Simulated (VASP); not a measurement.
# Ni3Pb2Se2S: results and run times by method

The system is a supercell of composition Ni3Pb2Se2S. A run at the r²SCAN level (8 atoms, 4×4×4 shifted k mesh) took 25 min in VASP, with 1 MPI rank on an Intel Xeon (Emerald Rapids).

Cell: 8 atoms, edges of 5.767, 5.849 and 6.156 Å, angles of 118.1°, 119.3° and 60.6°, 18.79 Å³ per atom. Single point with forces, stress and populations, computed with VASP 6.6.1. Settings: plane waves to 520 eV with PAW (Ni, Pb_d, S, Se); a 4×4×4 shifted k mesh; spin-polarised. PBE+U (U = 1.7 eV on Ni) took 12 min with 1 MPI rank on an AMD EPYC (Zen 5). Result: no gap, pressure 10.5 GPa, largest force 8.350 eV/Å.

The forces show that the atoms are well away from equilibrium.

Another structure of this composition: 8 atoms, edges of 5.952, 6.022 and 5.879 Å, angles of 118.8°, 120.9° and 60.5°, 18.72 Å³ per atom. Single point with forces and stress, computed with VASP 6.6.1. Settings: plane waves to 580 eV with PAW (Ni, Pb_d, S, Se); a 4×4×4 shifted k mesh; no spin polarisation. r²SCAN took 25 min with 1 MPI rank on an Intel Xeon (Emerald Rapids). Result: no gap, pressure 13.9 GPa, largest force 13.263 eV/Å.

The forces show that the atoms are well away from equilibrium. The time of r²SCAN includes a first step with PBE, which took 7.8 min.

Each step of the r²SCAN run was launched with `mpirun -np 1 vasp_std > vasp.out`.

Each time is the wall time of a single run on a host shared with other jobs, which makes it rough. Results belong to these settings; their convergence is not shown here.
